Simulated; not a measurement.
# The cost of calculations on C30H12S10

C30H12S10 (SMILES c1cc2sc(-c3cc4sc(-c5cc6sc(-c7cc8sc(-c9cc%10sccc%10s9)cc8s7)cc6s5)cc4s3)cc2s1) has 52 atoms, and is taken here as neutral and with spin multiplicity 1. A run at the PBE0-D4/def2-SVP level (660 basis functions) took 15 s, on one NVIDIA H100 GPU and 2 threads of an AMD EPYC 7R13 (Zen 3), building on an earlier run.

Neighbour distances: C–S 1.73 to 1.77 Å, C–C 1.38 to 1.44 Å, C–H 1.09 Å. Single points, computed with an electronic-structure code. Settings: no search from other starts; density fitting. Each one ran with one NVIDIA H100 GPU and 2 threads of an AMD EPYC 7R13 (Zen 3).

| Method | Basis | Energy (hartree) | HOMO–LUMO gap (eV) | Dipole (D) | Wall time | Notes |
| --- | --- | --- | --- | --- | --- | --- |
| BLYP-D4 | def2-SVP (660 functions) | −5129.99293 | 1.51 | – | 11 s | started from an earlier run |
| PBE-D4 | def2-SVP (660 functions) | −5127.29860 | 1.53 | 0.02 | 13 s | started from an earlier run; also forces |
| r²SCAN-D4 | def2-SVP (660 functions) | −5129.41601 | 1.64 | – | 14 s | started from an earlier run |
| HF | def2-SVP (660 functions) | −5116.08321 | 6.81 | – | 11 s | started from an earlier run |
| B3LYP-D4 | 6-31G (424 functions) | −5131.77592 | 2.48 | – | 9.0 s |  |
| PBE0-D4 | def2-SVP (660 functions) | −5127.65779 | 2.72 | 0.02 | 15 s | started from an earlier run; also forces |
| r²SCAN0-D4 | def2-SVP (660 functions) | −5129.21068 | 2.79 | – | 16 s | started from an earlier run |

No ratio to PBE-D4/def2-SVP is drawn for the higher levels, because of different settings or a start from an earlier run.

The PBE0-D4/def2-SVP run was launched with `dft run in.yaml --threads 2 --pin off --events-out ev --progress --plain --max-ram 32768MiB --backend cuda --devices 0, --max-vram 18GiB`.

Each time is the wall time of a single run on a shared host, where other jobs can slow it. Other jobs may have used the GPU too. The times of the program are those of a development build of December 2026. The results hold for the settings shown, and need not be converged.
